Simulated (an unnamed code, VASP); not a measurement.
# The cost of calculations on Li5AuO4

The system is a crystal of composition Li5AuO4. A relaxation of cell and atoms at the r²SCAN+rVV10 level (10 atoms, 8×8×8 k mesh) needed 1.8 min in the unnamed code, on 4 threads of an Arm Neoverse V1.

Starting cell: 10 atoms, space group Immm, edges of 6.931 Å, angles of 154.8°, 133.5° and 53.6°, 10.23 Å³ per atom. Relaxation of cell and atoms, run with the unnamed code. Further output: fields on a grid. Settings: plane waves to 500 eV with PAW; an 8×8×8 k mesh; no spin polarisation. r²SCAN+rVV10 took 1.8 min on 4 threads of an Arm Neoverse V1. Result: relaxed volume 10.12 Å³/atom, no gap.

The cell is the same as at the start above. Single point with forces and stress, run with VASP 6.6.1. Settings: plane waves to 750 eV with PAW (Au, Li_sv, O); an 8×8×8 k mesh; no spin polarisation; PBEsol. Result: no gap, pressure 0.2 GPa, largest force 0.060 eV/Å.

The r²SCAN+rVV10 run was launched with `dft run input.yaml --threads 4 --pin off --max-ram 4608MiB --backend cpu --events-out ev --progress --plain --runs-dir out`.

Each time is the wall time of a single run on a shared host, where other jobs can slow it. The times of the unnamed code are those of a development build of December 2026. The results hold for the settings shown, and need not be converged.
